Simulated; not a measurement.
# What r²SCAN and MP2 cost for C3N

C3N (SMILES [C]=C1[C]=N1) has 4 atoms, and is taken here as neutral and with spin multiplicity 2. A run at the MP2/def2-TZVPP level (124 basis functions) took 7.8 s, on 1 thread of an Intel Xeon Platinum 8375C (Ice Lake). Every run below took under ten seconds.

Neighbour distances: C–N 1.27 to 1.38 Å, C–C 1.32 to 1.52 Å. Single points, run with an electronic-structure code. Settings: unrestricted. Each one ran with 1 thread of an Intel Xeon Platinum 8375C (Ice Lake).
- PBE0 (def2-TZVPD, 148 functions; also forces): 7.5 s; energy −168.63191 hartree, dipole 1.03 D
- MP2 (def2-TZVPP, 124 functions; 4 frozen orbitals): 7.8 s; energy −168.41632 hartree, correlation energy −0.56637 hartree
- CCSD(T) (def2-SVP, 56 functions; 4 frozen orbitals): 5.7 s; energy −168.17237 hartree, correlation energy −0.52576 hartree

No ratio to PBE0/def2-TZVPD is drawn for MP2/def2-TZVPP or CCSD(T)/def2-SVP, since the runs differ in settings.

Another geometry was used too. Neighbour distances: C–N 1.26 to 1.40 Å, C–C 1.25 to 1.57 Å. Single point, run with an electronic-structure code. Settings: def2-SVP (56 functions); unrestricted; no search from other starts. r²SCAN-D4 took 2.5 s on 1 thread of an Arm Neoverse V2. Result: energy −168.53907 hartree.

The MP2/def2-TZVPP run was launched with `dft run input.yaml --threads 1 --pin off --max-ram 2610MiB --events-out events.jsonl --progress --plain --runs-dir runs`.

Each time is the wall time of a single run on a host shared with other jobs, which makes it rough. The program was a development build of December 2026, and later builds may differ in speed. Unless noted, its times include a search for a lower state from other starts. Results belong to these settings; their convergence is not shown here.
